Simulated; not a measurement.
# AlBH4SeO at 2 levels of theory: results, times and hardware

AlBH4SeO has 8 atoms, and is taken here as neutral and with spin multiplicity 1. A run at the r²SCAN-D4/def2-SVP level (98 basis functions) needed 2.3 s, on 2 threads of an Arm Neoverse V1. Every run below took under ten seconds.

Neighbour distances include: Al–Se 2.25 Å, B–Se 2.16 Å, Al–O 1.75 Å, Al–B 2.52 Å. Single points, run with an electronic-structure code. Each run used 2 threads of an Arm Neoverse V1.

| Method | Basis | Energy (hartree) | Wall time | Notes |
| --- | --- | --- | --- | --- |
| r²SCAN-D4 | def2-SVP (98 functions) | −2746.02046 | 2.3 s | no search from other starts |
| HF | STO-3G (41 functions) | −2713.24374 | 0.24 s |  |

No cost ratio is given, since the runs differ in settings.

The r²SCAN-D4/def2-SVP run was launched with `dft run input.yaml --threads 2 --pin off --max-ram 4350MiB --events-out events.jsonl --progress --plain --runs-dir runs`.

Times are wall-clock times, each measured once on a host shared with other jobs, which makes it rough. The program was a development build of December 2026, and later builds may differ in speed. Unless noted, its times include a search for a lower state from other starts. Results belong to these settings; their convergence is not shown here.
